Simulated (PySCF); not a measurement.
# C4H9 at 4 levels of theory: results, times and hardware

C4H9 (SMILES [CH2-]CCC) has 13 atoms, and is taken here with a charge of −1 and with spin multiplicity 1. A run at the PBE0-D3(BJ)/ma-def2-TZVP level (194 basis functions) took 6.4 s in PySCF, on 1 thread of an AMD EPYC 7B13 (Zen 3).

Neighbour distances: C–C 1.51 to 1.53 Å, C–H 1.10 to 1.13 Å. Single points, computed with PySCF 2.14.0 (with in-house routines). Settings: ma-def2-TZVP (194 functions); density fitting. Each one ran with 1 thread of an AMD EPYC 7B13 (Zen 3).

| Method | Energy (hartree) | HOMO–LUMO gap (eV) | Wall time |
| --- | --- | --- | --- |
| BP86-D3(BJ) | −157.84673 | 0.64 | 15 s |
| OPBE | −157.76352 | 0.19 | 20 s |
| B97-2 | −157.77283 | 1.42 | 5.6 s |
| PBE0-D3(BJ) | −157.63547 | 1.62 | 6.4 s |

With matching settings and hardware, PBE0-D3(BJ) took about 0.42 times as long as BP86-D3(BJ). A ratio under one can come from fewer iterations or a quieter host. The highest filled level lies above zero in at least one run, where the extra charge is then held only by the finite basis.

Times are wall-clock times, each measured once on a shared host, where other jobs can slow it. The results hold for the settings shown, and need not be converged.
